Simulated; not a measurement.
# Timings for CH5AlOSe: PBE, CCSD(T) and more

CH5AlOSe (SMILES C[O][AlH][SeH]) has 9 atoms, and is taken here as neutral and with spin multiplicity 1. A run at the CCSD(T)/def2-TZVPP level (222 basis functions) needed 90 s, on 4 threads of an Arm Neoverse V2. Every run below took under five minutes.

Neighbour distances include: Al–Se 2.32 Å, Al–O 1.68 Å, C–O 1.39 Å, Se–H 1.47 Å. Single points, run with an electronic-structure code. Hardware for each run: 4 threads of an Arm Neoverse V2.

| Method | Basis | Energy (hartree) | Correlation energy (hartree) | HOMO–LUMO gap (eV) | Dipole (D) | Wall time | Notes |
| --- | --- | --- | --- | --- | --- | --- | --- |
| PBE-D4 | def2-TZVPP (222 functions) | −2759.82431 | – | 4.74 | 1.34 | 1.9 s | also forces |
| r²SCAN-D4 | def2-TZVPP (222 functions) | −2760.35931 | – | 5.36 | 1.41 | 3.9 s | also forces |
| B3LYP-D4 | def2-TZVPP (222 functions) | −2760.53379 | – | 6.19 | 1.33 | 3.7 s | also forces |
| PBE0-D4 | def2-TZVPP (222 functions) | −2759.93232 | – | 6.63 | – | 2.4 s |  |
| ωB97X-V | def2-TZVPP (222 functions) | −2760.15969 | – | 10.79 | – | 6.0 s |  |
| B2PLYP | def2-TZVPP (222 functions) | −2759.87685 | – | – | – | 4.1 s | 16 frozen orbitals |
| MP2 | def2-QZVPP (423 functions) | −2758.71272 | −1.10333 | – | – | 15 s | 16 frozen orbitals |
| CCSD(T) | def2-TZVPP (222 functions) | −2758.37213 | −0.82300 | – | – | 90 s | 16 frozen orbitals |

On like hardware and at like settings, r²SCAN-D4/def2-TZVPP took about 2.1 times as long as PBE-D4/def2-TZVPP, and B3LYP-D4/def2-TZVPP about 1.9 times. No ratio to PBE-D4/def2-TZVPP is drawn for the other higher levels, since the runs differ in settings.

The CCSD(T)/def2-TZVPP run was launched with `dft run in.yaml --threads 4 --pin off --events-out ev --progress --plain --max-ram 10444MiB`.

Times are wall-clock times, each measured once on a host shared with other jobs, which makes it rough. The program was a development build of December 2026, and later builds may differ in speed. Unless noted, its times include a search for a lower state from other starts. Results belong to these settings; their convergence is not shown here.
